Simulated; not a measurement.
# How long does CCSD(T) take for C8H21N3Sn?

C8H21N3Sn has 33 atoms, and is taken here as neutral and with spin multiplicity 1. A run at the CCSD(T)/def2-SVP level (285 basis functions) finished in 22 s, on one NVIDIA H100 GPU and 2 threads of an AMD EPYC 7R13 (Zen 3), building on an earlier run. Every run below took under a minute.

Neighbour distances include: Sn–N 2.06 to 2.08 Å, Sn–C 2.16 Å, C–N 1.46 Å, C–C 1.35 to 1.53 Å. Single points, run with an electronic-structure code. Settings: no search from other starts. Hardware for each run: one NVIDIA H100 GPU and 2 threads of an AMD EPYC 7R13 (Zen 3).

| Method | Basis | Energy (hartree) | Correlation energy (hartree) | HOMO–LUMO gap (eV) | Dipole (D) | Wall time | Notes |
| --- | --- | --- | --- | --- | --- | --- | --- |
| BLYP-D4 | def2-TZVP (517 functions) | −695.96983 | – | 3.42 | – | 4.7 s | density fitting; core potential; started from an earlier run |
| PBE-D4 | def2-TZVP (517 functions) | −695.58343 | – | 3.39 | – | 6.0 s | density fitting; core potential; started from an earlier run |
| r²SCAN-D4 | def2-TZVP (517 functions) | −695.99734 | – | 3.81 | – | 6.5 s | density fitting; core potential; started from an earlier run |
| HF | STO-3G (103 functions) | −6436.01895 | – | 14.83 | – | 3.2 s |  |
| PBE0-D4 | def2-TZVP (517 functions) | −695.64660 | – | 5.65 | 1.44 | 8.0 s | density fitting; core potential; started from an earlier run; also forces |
| ωB97X-V | def2-TZVP (517 functions) | −696.04995 | – | 10.18 | – | 9.5 s | density fitting; core potential; started from an earlier run |
| MP2 | def2-TZVP (517 functions) | −694.30127 | −2.30155 | – | – | 8.5 s | 15 frozen orbitals; core potential; started from an earlier run |
| RPA@PBE | def2-TZVP (517 functions) | −695.55653 | −3.69320 | – | – | 9.5 s | 15 frozen orbitals; core potential; started from an earlier run |
| CCSD(T) | def2-SVP (285 functions) | −693.42697 | −1.96713 | – | – | 22 s | 15 frozen orbitals; core potential; started from an earlier run |

No ratio to PBE-D4/def2-TZVP is drawn for the higher levels, because of different settings or a start from an earlier run.

The CCSD(T)/def2-SVP run was launched with `dft run in.yaml --threads 2 --pin off --events-out ev --progress --plain --max-ram 32768MiB --backend cuda --devices 0, --max-vram 18GiB`.

Each time is the wall time of a single run on a host shared with other jobs, which makes it rough. Other jobs may have used the GPU too. The program was a development build of December 2026, and later builds may differ in speed. The results hold for the settings shown, and need not be converged.
